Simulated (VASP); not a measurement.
# What PBE and r²SCAN cost for V2W

The system is a crystal of composition V2W. A run at the r²SCAN level (3 atoms, 5×5×5 k mesh) needed 1.7 min in VASP, with 1 MPI rank on an AMD EPYC (Zen 5). Every run below took under five minutes.

Cell: 3 atoms, space group Fm-3m, edges of 4.184 Å, angles of 60°, 17.27 Å³ per atom. Single points with populations, run with VASP 6.6.1. Settings: a 5×5×5 k mesh; spin-polarised.
- PBE (plane waves to 500 eV with PAW (V_sv, W_sv)): 44 s with 1 MPI rank on an Intel Xeon Platinum 8488C (Sapphire Rapids); no gap, pressure 0.6 GPa
- r²SCAN (plane waves to 550 eV with PAW (V_sv, W_sv); also fields on a grid): 1.7 min with 1 MPI rank on an AMD EPYC (Zen 5); no gap, pressure −1.6 GPa

No ratio is drawn from the two times, since the runs differ in hardware and settings. The time of r²SCAN includes a first step with PBE, which took 30 s.

Each step of the r²SCAN run was launched with `mpirun -np 1 vasp_std > vasp.out`.

Each time is the wall time of a single run on a shared host, where other jobs can slow it. Results belong to these settings; their convergence is not shown here.
